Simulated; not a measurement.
The cost of calculations on C4H7BGeS

C4H7BGeS (SMILES SB1C=CC=[C]1[GeH3]) has 14 atoms, and is taken here as neutral and with spin multiplicity 3, which need not be its ground state. A run at the PBE0/def2-SVPD level (221 basis functions) took 51 s, on 2 threads of an Intel Xeon at 2.5 GHz (Skylake/Cascade Lake). Every run below took under a minute.

Neighbour distances include: Ge–C 1.93 Å, B–S 1.78 Å, C–C 1.35 to 1.50 Å, B–C 1.58 to 1.59 Å. Single point, computed with an electronic-structure code. Settings: def2-SVPD (221 functions); unrestricted. PBE0 took 51 s on 2 threads of an Intel Xeon at 2.5 GHz (Skylake/Cascade Lake). Result: energy −2655.47096 hartree.

Another geometry was used too. Neighbour distances include: Ge–C 1.93 Å, B–S 1.76 Å, C–C 1.34 to 1.47 Å, B–C 1.57 to 1.58 Å. Single point, computed with an electronic-structure code. Settings: def2-SVP (155 functions); unrestricted; no search from other starts. r²SCAN-D4 took 15 s on 2 threads of an Intel Xeon at 2.5 GHz (Skylake/Cascade Lake). Result: energy −2655.94502 hartree.

The PBE0/def2-SVPD run was launched with:
    dft run input.yaml --threads 2 --pin off --max-ram 5220MiB --events-out events.jsonl --progress --plain --runs-dir runs

Times are wall-clock times, each measured once on a host shared with other jobs, which makes it rough. The times of the program are those of a development build of December 2026. Unless noted, its times include a search for a lower state from other starts. The results hold for the settings shown, and need not be converged.
